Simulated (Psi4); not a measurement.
# Timings for C2HCl2F: PBE, CCSD(T) and more

C2HCl2F (SMILES FC=C(Cl)Cl) has 6 atoms, and is taken here as neutral and with spin multiplicity 3, which need not be its ground state. A run at the CCSD(T)/6-31G* level (80 basis functions) needed 73 s in Psi4, on 1 thread of an Intel Xeon 6975P-C (Granite Rapids). Every run below took under five minutes.

Neighbour distances: C–Cl 1.70 to 1.71 Å, C–F 1.33 Å, C–C 1.33 Å, C–H 1.08 Å. Single points, computed with Psi4 1.11. Settings: 6-31G* (80 functions); unrestricted.

| Method | Energy (hartree) | Correlation energy (hartree) | Dipole (D) | Wall time | Hardware | Notes |
| --- | --- | --- | --- | --- | --- | --- |
| PBE | −1096.24973 | – | 0.71 | 17 s | 1 thread, Intel Xeon Platinum 8488C (Sapphire Rapids) |  |
| r²SCAN | −1096.67714 | – | 0.86 | 35 s | 1 thread, Intel Xeon Platinum 8488C (Sapphire Rapids) |  |
| HF | −1094.53814 | – | 1.25 | 9.0 s | 1 thread, Intel Xeon Platinum 8259CL (Cascade Lake) | also forces |
| HSE06 | −1096.38506 | – | 0.88 | 32 s | 1 thread, Intel Xeon 6975P-C (Granite Rapids) | also forces |
| PBE0 | −1096.33301 | – | 0.88 | 20 s | 1 thread, Intel Xeon Platinum 8488C (Sapphire Rapids) | also forces |
| ωB97M-V | −1096.71579 | – | 0.86 | 85 s | 1 thread, Intel Xeon Platinum 8488C (Sapphire Rapids) |  |
| DSD-PBEP86 | −1095.78550 | – | – | 12 s | 1 thread, Intel Xeon 6975P-C (Granite Rapids) | 13 frozen orbitals; density fitting for correlation |
| MP2 | −1095.17280 | −0.63467 | – | 8.1 s | 1 thread, Intel Xeon Platinum 8259CL (Cascade Lake) | 13 frozen orbitals |
| MP3 | −1095.20691 | −0.66878 | – | 7.8 s | 1 thread, Intel Xeon 6975P-C (Granite Rapids) | 13 frozen orbitals |
| CCSD | −1095.21856 | −0.68042 | – | 59 s | 1 thread, Intel Xeon Platinum 8259CL (Cascade Lake) | 13 frozen orbitals |
| CCSD(T) | −1095.23733 | −0.69919 | – | 73 s | 1 thread, Intel Xeon 6975P-C (Granite Rapids) | 13 frozen orbitals |

At the same numerical settings on the same kind of machine, ωB97M-V took about 2.4 times as long as r²SCAN. No ratio to r²SCAN is drawn for the other higher levels, since the runs differ in hardware or settings. MP2 gives 91 % of the correlation energy of CCSD(T).

The CCSD(T) run was launched with `psi4 -i calc.inp -o calc.out -n 1`.

Times are wall-clock times, each measured once on a shared host, where other jobs can slow it. The results hold for the settings shown, and need not be converged.
